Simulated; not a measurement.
# Mg2TeO: results and run times by method

The system is a crystal of composition Mg2TeO. A run at the G₀W₀@PBE level (4 atoms, 4×4×4 k mesh) finished in 12 min, on 2 threads of an Arm Neoverse V1.

Cell: 4 atoms, space group P4/mmm, edges of 3.822, 3.822 and 5.229 Å, angles of 90°, 19.10 Å³ per atom. Single points, run with an electronic-structure code. Settings: no spin polarisation.

| Method | Basis | k mesh | Gap (eV) | Pressure (GPa) | Wall time | Hardware | Notes |
| --- | --- | --- | --- | --- | --- | --- | --- |
| PBE | PAW, 420 eV | 6×6×6 | 1.13 | 1.5 | 1.5 s | 2 threads, Intel Xeon 6975P-C (Granite Rapids) | also forces, stress and bands on a path |
| r²SCAN | PAW, 500 eV | 4×4×4 | 1.69 | 0.2 | 2.0 s | 4 threads, Arm Neoverse V1 | also forces and stress |
| HSE06 | PAW, 420 eV | 4×4×4 | 2.07 | −0.3 | 84 s | 2 threads, Intel Xeon Platinum 8259CL (Cascade Lake) | also forces, stress and bands on a path |
| PBE0 | PAW, 420 eV | 4×4×4 | 2.77 | −0.3 | 97 s | 2 threads, Intel Xeon Platinum 8259CL (Cascade Lake) | also forces, stress, bands on a path and fields on a grid |
| G₀W₀@HSE06 | PAW, 420 eV | 4×4×4 | 2.40 | – | 6.5 min | 2 threads, Arm Neoverse V1 | 287 empty bands; screening to 140 eV; contour deformation |
| G₀W₀@LDA | PAW, 420 eV | 4×4×4 | 1.93 | – | 2.7 min | 2 threads, Arm Neoverse V1 | 287 empty bands; screening to 140 eV; contour deformation |
| G₀W₀@PBE | PAW, 420 eV | 4×4×4 | 1.96 | – | 12 min | 2 threads, Arm Neoverse V1 | 527 empty bands; screening to 210 eV; contour deformation |

No ratio to PBE is drawn for the higher levels, since the runs differ in hardware and settings. The 2.40 eV of G₀W₀@HSE06 is a quasiparticle gap; its starting point has 2.07 eV.

Starting cell: 4 atoms, space group P4/mmm, edges of 3.849, 3.849 and 5.276 Å, angles of 90°, 19.54 Å³ per atom. Relaxation of cell and atoms, run with an electronic-structure code. Settings: plane waves to 500 eV with PAW; a 6×6×4 k mesh; no spin polarisation. r²SCAN took 32 s on 2 threads of an Intel Xeon Platinum 8259CL (Cascade Lake). Result: relaxed volume 19.10 Å³/atom, gap 1.69 eV.

The G₀W₀@PBE run was launched with `dft run input.yaml --threads 2 --pin off --max-ram 3686MiB --backend cpu --events-out ev --progress --plain --runs-dir out`.

Each time is the wall time of a single run on a host shared with other jobs, which makes it rough. The program was a development build of December 2026, and later builds may differ in speed. Gaps are read on the k mesh, which can miss the band edges. The results hold for the settings shown, and need not be converged.
